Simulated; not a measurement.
# Timings for AgPb31Se32: PBEsol and HSE06

The system is a supercell of composition AgPb31Se32 with a charge of −1 per cell. A run at the HSE06 level (64 atoms, 1×1×1 shifted k mesh) finished in 55 s, on one NVIDIA GB200 GPU and 8 threads of an Arm Neoverse V2.

Cell: 64 atoms, edges of 12.200 Å, angles of 90°, 28.37 Å³ per atom. Single point with forces, populations and analysis of states, run with an electronic-structure code. Settings: plane waves to 420 eV with PAW; a 1×1×1 shifted k mesh; no spin polarisation; symmetry off. HSE06 took 55 s on one NVIDIA GB200 GPU and 8 threads of an Arm Neoverse V2. Result: gap 1.96 eV, largest force 0.135 eV/Å.

Starting cell: 64 atoms, edges of 12.200 Å, angles of 90°, 28.37 Å³ per atom. Its atoms' positions may differ from those above. Relaxation of the atoms, computed with an electronic-structure code. Further output: populations. Settings: plane waves to 420 eV with PAW; a 1×1×1 shifted k mesh; no spin polarisation; symmetry off. PBEsol took 4.7 s on one NVIDIA GB200 GPU and 8 threads of an Arm Neoverse V2. Result: gap 1.28 eV.

The HSE06 run was launched with `dft run in.yaml --threads 8 --pin off --max-ram 118750MiB --runs-dir r --events-out ev --progress --plain --backend cuda --devices 0, --max-vram 170GiB`.

Times are wall-clock times, each measured once on a host shared with other jobs, which makes it rough. Other jobs may have used the GPU too. The times of the program are those of a development build of December 2026. Gaps lie between the cell's highest filled and lowest empty level on the k mesh. Results belong to these settings; their convergence is not shown here.
